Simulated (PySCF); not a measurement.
# PbH5S3O at 2 levels of theory: results, times and hardware

PbH5S3O has 10 atoms, and is taken here with a charge of +1 and with spin multiplicity 1. A run at the TPSS level (119 basis functions) took 13 s in PySCF, on 2 threads of an Arm Neoverse V2, building on an earlier run. Every run below took under a minute.

Neighbour distances: Pb–S 2.46 to 2.47 Å, Pb–O 2.41 Å, S–H 1.36 Å, O–H 0.97 Å. Single points with forces, computed with PySCF 2.14.0. Settings: Pb def2-SVP with ECP60, S def2-SVP, H def2-SVP, O def2-SVP (119 functions); density fitting; started from an earlier run. Each one ran with 2 threads of an Arm Neoverse V2.
- BLYP: 8.0 s; energy −1464.98568 hartree, HOMO–LUMO gap 1.99 eV
- TPSS: 13 s; energy −1465.06857 hartree, HOMO–LUMO gap 2.20 eV

No ratio is drawn from the two times, because of a start from an earlier run.

The TPSS run was launched with `OMP_NUM_THREADS=2 python run.py`.

Times are wall-clock times, each measured once on a host shared with other jobs, which makes it rough. Results belong to these settings; their convergence is not shown here.
